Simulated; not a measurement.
# SnSiHClF: results and run times by method

SnSiHClF (SMILES [F][Sn-]=[SiH]Cl) has 5 atoms, and is taken here with a charge of −1 and with spin multiplicity 1. A run at the r²SCAN-D4/def2-SVPD level (114 basis functions) finished in 1.0 s, on 2 threads of an Intel Xeon 6975P-C (Granite Rapids). Every run below took under ten seconds.

Neighbour distances: Sn–Si 2.39 Å, Sn–F 2.15 Å, Si–Cl 2.21 Å, Si–H 1.47 Å. Single points, run with an electronic-structure code. Each run used 2 threads of an Intel Xeon 6975P-C (Granite Rapids).

| Method | Basis | Energy (hartree) | HOMO–LUMO gap (eV) | Wall time | Notes |
| --- | --- | --- | --- | --- | --- |
| r²SCAN-D4 | def2-SVPD (114 functions) | −1064.24701 | 2.28 | 1.0 s | no search from other starts; core potential |
| HF | STO-3G (51 functions) | −6801.95052 | – | 0.30 s |  |

No cost ratio is given, since the runs differ in settings.

The r²SCAN-D4/def2-SVPD run was launched with `dft run input.yaml --threads 2 --pin off --max-ram 4350MiB --events-out events.jsonl --progress --plain --runs-dir runs`.

Times are wall-clock times, each measured once on a host shared with other jobs, which makes it rough. The program was a development build of December 2026, and later builds may differ in speed. Unless noted, its times include a search for a lower state from other starts. The results hold for the settings shown, and need not be converged.
